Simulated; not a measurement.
# The cost of calculations on Ga6N6H18

Ga6N6H18 has 30 atoms, and is taken here with a charge of +1 and with spin multiplicity 2. A run at the PBE0-D4/def2-TZVP level (582 basis functions) finished in 7.0 s, on one NVIDIA H100 GPU and 2 threads of an AMD EPYC 7R13 (Zen 3). Every run below took under ten seconds.

Neighbour distances: Ga–N 1.93 to 2.02 Å, Ga–H 1.58 to 1.62 Å, N–H 1.03 to 1.04 Å. Single points, computed with an electronic-structure code. Settings: def2-TZVP (582 functions); unrestricted; no search from other starts; density fitting. Hardware for each run: one NVIDIA H100 GPU and 2 threads of an AMD EPYC 7R13 (Zen 3).
- PBE-D4 (started from an earlier run): 6.0 s; energy −11886.52485 hartree
- PBE0-D4: 7.0 s; energy −11886.77425 hartree

No ratio is drawn from the two times, since the runs differ in settings.

The PBE0-D4 run was launched with `dft run in.yaml --threads 2 --pin off --events-out ev --progress --plain --max-ram 32768MiB --backend cuda --devices 0, --max-vram 18GiB`.

Each time is the wall time of a single run on a host shared with other jobs, which makes it rough. Other jobs may have used the GPU too. The times of the program are those of a development build of December 2026. The results hold for the settings shown, and need not be converged.
